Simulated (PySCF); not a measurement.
# C2H12BN3Si2: results and run times by method

C2H12BN3Si2 (SMILES [SiH3]N([SiH3])B1NCCN1) has 20 atoms, and is taken here as neutral and with spin multiplicity 1. An NMR calculation at the PBE0/pcSseg-1 level (210 basis functions) finished in 72 s in PySCF, on 1 thread of an Arm Neoverse N1. Every run below took under five minutes.

Neighbour distances include: Si–N 1.75 Å, C–N 1.45 Å, B–N 1.43 to 1.45 Å, C–C 1.54 Å. NMR calculations, computed with PySCF 2.14.0 (with in-house routines). Settings: pcSseg-1 (210 functions); density fitting. Each run used 1 thread of an Arm Neoverse N1.

| Method | Mean C shielding (ppm) | Mean H shielding (ppm) | HOMO–LUMO gap (eV) | Wall time | Notes |
| --- | --- | --- | --- | --- | --- |
| KT2 | 134.6 | 27.30 | 4.41 | 86 s |  |
| PBE0 | 137.5 | 27.42 | 6.67 | 72 s | continuum solvent, acetonitrile |

No ratio is drawn from the two times, since the runs differ in settings.

Times are wall-clock times, each measured once on a host shared with other jobs, which makes it rough. Results belong to these settings; their convergence is not shown here.
